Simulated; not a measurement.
# The cost of calculations on MgAl48N48

The system is a supercell of composition MgAl48N48. A run at the HSE06 level (97 atoms, 1×1×1 shifted k mesh) finished in 26 s, on one NVIDIA GB300 GPU and 8 threads of an Arm Neoverse V2. Every run below took under a minute.

Cell: 97 atoms, edges of 9.341, 10.787 and 9.967 Å, angles of 90°, 10.35 Å³ per atom. Single points with forces, populations and analysis of states, run with an electronic-structure code. Settings: a 1×1×1 shifted k mesh; no spin polarisation; symmetry off.
- PBE (plane waves to 420 eV with PAW): 6.7 s on one NVIDIA H100 GPU and 4 threads of an AMD EPYC 7R13 (Zen 3); gap 0.98 eV, largest force 0.101 eV/Å
- r²SCAN (plane waves to 500 eV with PAW): 7.5 s on one NVIDIA H100 GPU and 4 threads of an AMD EPYC 7R13 (Zen 3); gap 1.21 eV, largest force 0.283 eV/Å
- HSE06 (plane waves to 420 eV with PAW): 26 s on one NVIDIA GB300 GPU and 8 threads of an Arm Neoverse V2; gap 1.64 eV, largest force 0.328 eV/Å

No ratio to PBE is drawn for r²SCAN or HSE06, since the runs differ in hardware or settings. The gap is 0.66 eV wider with HSE06 than with PBE.

The r²SCAN run was launched with `dft run in.yaml --threads 4 --pin off --max-ram 42750MiB --runs-dir r --events-out ev --progress --plain --backend cuda --devices 0, --max-vram 37GiB`.

Times are wall-clock times, each measured once on a shared host, where other jobs can slow it. Other jobs may have used the GPU too. The times of the program are those of a development build of December 2026. Gaps lie between the cell's highest filled and lowest empty level on the k mesh. The results hold for the settings shown, and need not be converged.
